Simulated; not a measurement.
# The cost of calculations on C2SeTe

C2SeTe (SMILES [C]1[c-]2[te][se+]21) has 4 atoms, and is taken here as neutral and with spin multiplicity 1. A run at the r²SCAN-D4/def2-SVP level (86 basis functions) took 1.7 s, on 2 threads of an Arm Neoverse V1.

Neighbour distances: Te–Se 2.54 Å, C–Te 2.07 Å, C–Se 2.07 to 2.24 Å, C–C 1.27 Å. Single points, computed with an electronic-structure code. Each run used 2 threads of an Arm Neoverse V1.
- r²SCAN-D4 (def2-SVP, 86 functions; no search from other starts; core potential): 1.7 s; energy −2745.31151 hartree
- HF (STO-3G, 55 functions): 0.46 s; energy −8995.30908 hartree

No ratio is drawn from the two times, since the runs differ in settings.

The r²SCAN-D4/def2-SVP run was launched with `dft run input.yaml --threads 2 --pin off --max-ram 4350MiB --events-out events.jsonl --progress --plain --runs-dir runs`.

Times are wall-clock times, each measured once on a host shared with other jobs, which makes it rough. The program was a development build of December 2026, and later builds may differ in speed. Unless noted, its times include a search for a lower state from other starts. The results hold for the settings shown, and need not be converged.
